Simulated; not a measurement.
# How long does r²SCAN take for C2H7B2?

C2H7B2 has 11 atoms, and is taken here with a charge of +1 and with spin multiplicity 1. A run at the r²SCAN-D4/def2-SVP level (91 basis functions) needed 1.4 s, on 2 threads of an Arm Neoverse V1. Every run below took under ten seconds.

Neighbour distances: C–C 1.63 Å, B–C 1.54 to 1.74 Å, C–H 1.09 Å, B–H 1.15 to 1.17 Å. Single points, run with an electronic-structure code. Each run used 2 threads of an Arm Neoverse V1.
- r²SCAN-D4 (def2-SVP, 91 functions; no search from other starts): 1.4 s; energy −129.56890 hartree
- HF (STO-3G, 27 functions): 0.12 s; energy −127.31053 hartree

No ratio is drawn from the two times, since the runs differ in settings.

The r²SCAN-D4/def2-SVP run was launched with `dft run input.yaml --threads 2 --pin off --max-ram 4350MiB --events-out events.jsonl --progress --plain --runs-dir runs`.

Times are wall-clock times, each measured once on a host shared with other jobs, which makes it rough. The program was a development build of December 2026, and later builds may differ in speed. Unless noted, its times include a search for a lower state from other starts. Results belong to these settings; their convergence is not shown here.
